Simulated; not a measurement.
The cost of calculations on C4H4F

C4H4F (SMILES FC1=C[CH-]C1) has 9 atoms, and is taken here with a charge of −1 and with spin multiplicity 1. A run at the r²SCAN-D4/def2-SVPD level (135 basis functions) needed 3.3 s, on 2 threads of an Intel Xeon at 2.5 GHz (Skylake/Cascade Lake). Every run below took under ten seconds.

Neighbour distances: C–F 1.47 Å, C–C 1.37 to 1.54 Å, C–H 1.09 to 1.10 Å. Single points, run with an electronic-structure code. Each one ran with 2 threads of an Intel Xeon at 2.5 GHz (Skylake/Cascade Lake).

Method     Basis                      Energy (hartree)  Wall time  Notes
r²SCAN-D4  def2-SVPD (135 functions)  −254.25400        3.3 s      no search from other starts
HF         STO-3G (29 functions)      −249.66662        0.35 s

No ratio is drawn from the two times, since the runs differ in settings.

The r²SCAN-D4/def2-SVPD run was launched with:
    dft run input.yaml --threads 2 --pin off --max-ram 4350MiB --events-out events.jsonl --progress --plain --runs-dir runs

Times are wall-clock times, each measured once on a shared host, where other jobs can slow it. The program was a development build of December 2026, and later builds may differ in speed. Unless noted, its times include a search for a lower state from other starts. Results belong to these settings; their convergence is not shown here.
